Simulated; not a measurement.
How long does CCSD(T) take for Si2NH4F?

Si2NH4F has 8 atoms, and is taken here as neutral and with spin multiplicity 1. A run at the CCSD(T)/def2-SVP level (84 basis functions) took 5.7 s, on 1 thread of an Arm Neoverse V1. Every run below took under a minute.

Neighbour distances: Si–F 1.65 Å, Si–N 1.73 to 1.77 Å, Si–H 1.49 Å, N–H 1.02 Å. Single points, computed with an electronic-structure code. Settings: def2-SVP (84 functions). Each run used 1 thread of an Arm Neoverse V1.

Method     Energy (hartree)  Correlation energy (hartree)  Wall time  Notes
BLYP       −735.71776        –                             2.3 s
PBE        −735.28611        –                             1.9 s
r²SCAN     −735.62489        –                             4.5 s
HF         −733.85619        –                             1.2 s
CAM-B3LYP  −735.71648        –                             4.2 s
PBE0-D4    −735.35210        –                             2.7 s
ωB97M-V    −735.66723        –                             16 s
B2PLYP     −735.37101        –                             4.5 s      12 frozen orbitals
MP2        −734.38988        −0.53369                      1.3 s      12 frozen orbitals
RPA@PBE    −734.69282        −0.88154                      4.2 s      12 frozen orbitals
CCSD(T)    −734.44501        −0.58882                      5.7 s      12 frozen orbitals

With matching settings and hardware, r²SCAN took about 2.3 times as long as PBE, PBE0-D4 about 1.4 times and MP2 about 0.68 times. A ratio under one can come from fewer iterations or a quieter host. No ratio to PBE is drawn for the other higher levels, because of different settings or possibly different loads on the hosts. MP2 gives 91 % of the correlation energy of CCSD(T).

The CCSD(T) run was launched with:
    dft run job.yaml --threads 1 --pin off --max-ram 3480MiB --events-out events.jsonl --progress --plain --runs-dir runs

Each time is the wall time of a single run on a host shared with other jobs, which makes it rough. The program was a development build of December 2026, and later builds may differ in speed. Unless noted, its times include a search for a lower state from other starts. Results belong to these settings; their convergence is not shown here.
